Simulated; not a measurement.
# Timings for LiMg: PBE, CCSD(T) and more

LiMg has 2 atoms, and is taken here with a charge of +1 and with spin multiplicity 3, which need not be its ground state. A run at the CCSD(T)/cc-pVQZ level (114 basis functions) finished in 37 s, on 1 thread of an Arm Neoverse V2. Every run below took under a minute.

No bond of normal length joins Li and Mg, which come within 3.71 Å. Single points, computed with an electronic-structure code. Settings: cc-pVQZ (114 functions); unrestricted. Each run used 1 thread of an Arm Neoverse V2.

| Method | Energy (hartree) | Correlation energy (hartree) | Wall time | Notes |
| --- | --- | --- | --- | --- |
| BLYP | −207.31777 | – | 2.9 s |  |
| PBE | −207.16681 | – | 3.0 s |  |
| r²SCAN | −207.28784 | – | 6.5 s | also forces |
| HF | −206.83660 | – | 0.87 s |  |
| B3LYP | −207.33908 | – | 3.2 s |  |
| PBE0 | −207.19265 | – | 3.3 s | also forces |
| r²SCANh | −207.28549 | – | 6.0 s |  |
| B2PLYP | −207.18633 | – | 4.6 s | 6 frozen orbitals |
| RPA@PBE | −206.87523 | −0.04581 | 3.9 s | 6 frozen orbitals |
| CCSD(T) | −206.84017 | −0.00356 | 37 s | 6 frozen orbitals; also forces |

No ratio to PBE is drawn for the higher levels, because of different settings or searches for a lower state.

The CCSD(T) run was launched with `dft run in.yaml --threads 1 --pin off --events-out ev --progress --plain --max-ram 2393MiB`.

Times are wall-clock times, each measured once on a host shared with other jobs, which makes it rough. The times of the program are those of a development build of December 2026. Unless noted, its times include a search for a lower state from other starts. The results hold for the settings shown, and need not be converged.
